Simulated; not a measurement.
# B2SiH5F: results and run times by method

B2SiH5F (SMILES BB[SiH2]F) has 9 atoms, and is taken here as neutral and with spin multiplicity 1. A run at the CCSD(T)/def2-TZVPP level (205 basis functions) needed 72 s, on 2 threads of an Arm Neoverse V1. Every run below took under five minutes.

Neighbour distances include: Si–F 1.61 Å, B–Si 2.00 Å, B–B 1.61 Å, Si–H 1.49 Å. Single points, run with an electronic-structure code. Hardware for each run: 2 threads of an Arm Neoverse V1.

| Method | Basis | Energy (hartree) | Correlation energy (hartree) | HOMO–LUMO gap (eV) | Dipole (D) | Wall time | Notes |
| --- | --- | --- | --- | --- | --- | --- | --- |
| LDA | def2-TZVPP (205 functions) | −439.68616 | – | 3.49 | – | 1.4 s |  |
| BLYP-D4 | def2-TZVPP (205 functions) | −442.07353 | – | 3.71 | – | 2.5 s |  |
| B97M-V | def2-TZVPP (205 functions) | −442.02139 | – | 4.20 | – | 12 s |  |
| r²SCAN-D4 | def2-TZVPP (205 functions) | −441.99947 | – | 4.17 | 1.40 | 5.5 s | also forces |
| HSE06-D4 | def2-TZVPP (205 functions) | −441.79604 | – | 5.02 | – | 3.1 s |  |
| PBE0-D4 | def2-TZVPP (205 functions) | −441.81139 | – | 5.81 | – | 3.3 s |  |
| r²SCAN0-D4 | def2-TZVPP (205 functions) | −441.98143 | – | 6.13 | – | 5.0 s |  |
| PBE-QIDH | def2-TZVPP (205 functions) | −441.70054 | – | – | – | 6.0 s | 8 frozen orbitals |
| MP2 | def2-QZVPP (391 functions) | −441.35880 | −0.61204 | – | – | 23 s | 8 frozen orbitals |
| RPA@PBE | def2-TZVPP (205 functions) | −441.67890 | −1.00140 | – | – | 4.9 s | 8 frozen orbitals |
| CCSD(T) | def2-TZVPP (205 functions) | −441.36278 | −0.63251 | – | – | 72 s | 8 frozen orbitals |

At the same numerical settings on the same kind of machine, PBE-QIDH/def2-TZVPP took about 4.3 times as long as LDA/def2-TZVPP, RPA@PBE/def2-TZVPP about 3.5 times and CCSD(T)/def2-TZVPP about 51 times. No ratio to LDA/def2-TZVPP is drawn for r²SCAN-D4/def2-TZVPP or MP2/def2-QZVPP, since the runs differ in settings.

The CCSD(T)/def2-TZVPP run was launched with `dft run in.yaml --threads 2 --pin off --events-out ev --progress --plain --max-ram 4352MiB`.

Times are wall-clock times, each measured once on a shared host, where other jobs can slow it. The times of the program are those of a development build of December 2026. Unless noted, its times include a search for a lower state from other starts. Results belong to these settings; their convergence is not shown here.
